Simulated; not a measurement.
# Timings for C2H5NSi: PBE, CCSD(T) and more

C2H5NSi has 9 atoms, and is taken here as neutral and with spin multiplicity 1. A run at the CCSD(T)/def2-TZVPP level (205 basis functions) took 66 s, on 2 threads of an Arm Neoverse V2. Every run below took under five minutes.

Neighbour distances: Si–C 1.90 Å, C–N 1.17 to 1.41 Å, Si–H 1.48 to 1.49 Å, C–H 1.09 Å. Single points, run with an electronic-structure code. Settings: def2-TZVPP (205 functions). Each one ran with 2 threads of an Arm Neoverse V2.
- PBE-D4: 2.2 s; energy −423.14385 hartree
- r²SCAN-D4: 4.7 s; energy −423.35619 hartree
- B3LYP-D4: 2.7 s; energy −423.50386 hartree
- PBE0-D4: 2.9 s; energy −423.18206 hartree, HOMO–LUMO gap 8.73 eV
- ωB97M-V: 9.0 s; energy −423.38846 hartree
- CCSD(T) (8 frozen orbitals): 66 s; energy −422.74128 hartree, correlation energy −0.69151 hartree

On like hardware and at like settings, r²SCAN-D4 took about 2.1 times as long as PBE-D4, ωB97M-V about 4.1 times and CCSD(T) about 30 times.

The CCSD(T) run was launched with `dft run in.yaml --threads 2 --pin off --events-out ev --progress --plain --max-ram 4352MiB`.

Times are wall-clock times, each measured once on a host shared with other jobs, which makes it rough. The times of the program are those of a development build of December 2026. Unless noted, its times include a search for a lower state from other starts. The results hold for the settings shown, and need not be converged.
